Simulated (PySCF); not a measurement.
What ωB97X and PBE0 cost for C7H12BF2

C7H12BF2 (SMILES F[BH-](F)C1CCC2(CC2)C1) has 22 atoms, and is taken here with a charge of −1 and with spin multiplicity 1. An NMR calculation at the PBE0/pcSseg-1 level (230 basis functions) took 40 s in PySCF, on 1 thread of an Arm Neoverse V1. Every run below took under a minute.

Neighbour distances include: B–F 1.44 Å, C–C 1.50 to 1.53 Å, B–C 1.63 Å, C–H 1.10 to 1.11 Å. NMR calculation, computed with PySCF 2.14.0 (with in-house routines). Settings: pcSseg-1 (230 functions); density fitting. PBE0 took 40 s on 1 thread of an Arm Neoverse V1. Result: mean C shielding 151.8 ppm, mean H shielding 30.21 ppm, HOMO–LUMO gap 6.59 eV.

The geometry is the same as above. Single point, computed with PySCF 2.14.0 (with in-house routines). Settings: ma-def2-SVP (240 functions); density fitting; continuum solvent, methanol. ωB97X-D3(BJ) took 23 s on 1 thread of an Arm Neoverse V1. Result: energy −498.58109 hartree, HOMO–LUMO gap 10.39 eV.

Times are wall-clock times, each measured once on a shared host, where other jobs can slow it. Results belong to these settings; their convergence is not shown here.
